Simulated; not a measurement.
# BPHF: results and run times by method

BPHF has 4 atoms, and is taken here as neutral and with spin multiplicity 3, which need not be its ground state. A geometry optimisation at the PBE0/def2-TZVP level (105 basis functions) took 30 s, on 1 thread of an Intel Xeon Platinum 8175M (Skylake).

Neighbour distances at the start: P–F 1.68 Å, B–P 1.80 Å, B–H 1.16 Å. Geometry optimisation, run with an electronic-structure code. Settings: def2-TZVP (105 functions); unrestricted. PBE0 took 30 s on 1 thread of an Intel Xeon Platinum 8175M (Skylake). Result: energy −466.35055 hartree, dipole 1.18 D.

Another geometry was used too. Neighbour distances: P–F 1.66 Å, B–P 1.72 Å, B–H 1.15 Å. Single point, run with an electronic-structure code. Settings: def2-SVP (51 functions); unrestricted; no search from other starts. r²SCAN-D4 took 2.6 s on 1 thread of an AMD EPYC (Zen 3). Result: energy −466.24333 hartree.

The PBE0/def2-TZVP run was launched with `dft run in.yaml --threads 1 --pin off --events-out ev --progress --plain --max-ram 2176MiB`.

Each time is the wall time of a single run on a shared host, where other jobs can slow it. The times of the program are those of a development build of December 2026. Unless noted, its times include a search for a lower state from other starts. The results hold for the settings shown, and need not be converged.
